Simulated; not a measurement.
# What HF and r²SCAN cost for CHCaFS

CHCaFS (SMILES F[C]1=[S+][CaH-]1) has 5 atoms, and is taken here as neutral and with spin multiplicity 1. A run at the r²SCAN-D4/def2-SVP level (75 basis functions) needed 2.3 s, on 1 thread of an Arm Neoverse V1. Every run below took under ten seconds.

Neighbour distances include: Ca–S 2.56 Å, Ca–C 2.34 Å, C–S 1.67 Å, C–F 1.36 Å. Single points, computed with an electronic-structure code. Each run used 1 thread of an Arm Neoverse V1.
- r²SCAN-D4 (def2-SVP, 75 functions; no search from other starts): 2.3 s; energy −1213.82932 hartree
- HF (STO-3G, 33 functions): 0.20 s; energy −1199.05144 hartree

No cost ratio is given, since the runs differ in settings.

The r²SCAN-D4/def2-SVP run was launched with `dft run input.yaml --threads 1 --pin off --max-ram 2610MiB --events-out events.jsonl --progress --plain --runs-dir runs`.

Each time is the wall time of a single run on a shared host, where other jobs can slow it. The times of the program are those of a development build of December 2026. Unless noted, its times include a search for a lower state from other starts. Results belong to these settings; their convergence is not shown here.
